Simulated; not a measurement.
# C2H9ClGeSi: results and run times by method

C2H9ClGeSi (SMILES C[SiH2][CH](Cl)[GeH3]) has 14 atoms, and is taken here as neutral and with spin multiplicity 1. A geometry optimisation at the BHLYP/def2-SVP level (141 basis functions) needed 61 s, on 2 threads of an Arm Neoverse V1. Every run below took under five minutes.

Neighbour distances include: Ge–C 1.97 Å, C–Cl 1.80 Å, Si–C 1.90 to 1.91 Å, Ge–H 1.49 to 1.50 Å. Single points, run with an electronic-structure code. Hardware for each run: 2 threads of an Intel Xeon Platinum 8259CL (Cascade Lake).
- r²SCAN-D4 (def2-SVP, 141 functions; no search from other starts): 3.0 s; energy −2907.65086 hartree, HOMO–LUMO gap 6.32 eV
- HF (STO-3G, 55 functions): 0.67 s; energy −2872.04209 hartree

No cost ratio is given, since the runs differ in settings.

Neighbour distances at the start include: Ge–C 1.97 Å, C–Cl 1.78 Å, Si–C 1.80 to 1.87 Å, Ge–H 1.52 to 1.58 Å. Geometry optimisation, computed with an electronic-structure code. Settings: def2-SVP (141 functions). BHLYP took 61 s on 2 threads of an Arm Neoverse V1. Result: energy −2907.68764 hartree, dipole 1.43 D.

The BHLYP/def2-SVP run was launched with `dft run input.yaml --threads 2 --pin off --max-ram 3072MiB --backend cpu --events-out ev --progress --plain --runs-dir out`.

Times are wall-clock times, each measured once on a host shared with other jobs, which makes it rough. The program was a development build of December 2026, and later builds may differ in speed. Unless noted, its times include a search for a lower state from other starts. The results hold for the settings shown, and need not be converged.
